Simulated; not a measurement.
The cost of calculations on B32SbN31

The system is a supercell of composition B32SbN31 with a charge of +1 per cell. A run at the HSE06 level (64 atoms, 1×1×1 shifted k mesh) finished in 75 s, on one NVIDIA H100 GPU and 2 threads of an AMD EPYC 7R13 (Zen 3).

Cell: 64 atoms, edges of 7.212 Å, angles of 90°, 5.86 Å³ per atom. Single points with forces, populations and analysis of states, run with an electronic-structure code. Settings: a 1×1×1 shifted k mesh; spin-polarised; symmetry off. Each one ran with one NVIDIA H100 GPU and 2 threads of an AMD EPYC 7R13 (Zen 3).

Method  Basis        Gap (eV)  Largest force (eV/Å)  Net moment (μB)  Wall time
LDA     PAW, 420 eV  0.33      0.128                 1.00             12 s
PBE     PAW, 420 eV  0.43      0.044                 1.00             13 s
r²SCAN  PAW, 500 eV  0.70      0.430                 1.00             21 s
HSE06   PAW, 420 eV  1.36      0.276                 1.00             75 s

No ratio to PBE is drawn for r²SCAN or HSE06, because of different settings or searches for a lower state. From PBE to HSE06 the gap goes from 0.43 to 1.36 eV.

The HSE06 run was launched with:
    dft run in.yaml --threads 2 --pin off --max-ram 20900MiB --runs-dir r --events-out ev --progress --plain --backend cuda --devices 0, --max-vram 18GiB

Each time is the wall time of a single run on a shared host, where other jobs can slow it. Other jobs may have used the GPU too. The program was a development build of December 2026, and later builds may differ in speed. With spin, its times can include a search for a lower state. Gaps lie between the cell's highest filled and lowest empty level on the k mesh. The 1×1×1 mesh is coarse, and a denser one would cost more. The results hold for the settings shown, and need not be converged.
